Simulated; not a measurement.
# C5H3NSe at 2 levels of theory: results, times and hardware

C5H3NSe (SMILES N#Cc1cc[se]c1) has 10 atoms, and is taken here as neutral and with spin multiplicity 3, which need not be its ground state. A run at the PBE0/def2-SVPD level (185 basis functions) took 10 s, on 4 threads of an Arm Neoverse V2. Every run below took under a minute.

Neighbour distances: C–Se 1.85 to 1.86 Å, C–N 1.17 Å, C–C 1.37 to 1.44 Å, C–H 1.09 Å. Single point, computed with an electronic-structure code. Settings: def2-SVPD (185 functions); unrestricted. PBE0 took 10 s on 4 threads of an Arm Neoverse V2. Result: energy −2647.44409 hartree.

Another geometry was used too. Neighbour distances: C–Se 1.84 to 1.86 Å, C–N 1.15 Å, C–C 1.35 to 1.43 Å, C–H 1.07 to 1.08 Å. Single point, computed with an electronic-structure code. Settings: def2-SVP (131 functions); unrestricted; no search from other starts. r²SCAN-D4 took 3.9 s on 4 threads of an Arm Neoverse V2. Result: energy −2647.86025 hartree.

The PBE0/def2-SVPD run was launched with `dft run input.yaml --threads 4 --pin off --max-ram 7830MiB --events-out events.jsonl --progress --plain --runs-dir runs`.

Each time is the wall time of a single run on a host shared with other jobs, which makes it rough. The times of the program are those of a development build of December 2026. Unless noted, its times include a search for a lower state from other starts. The results hold for the settings shown, and need not be converged.
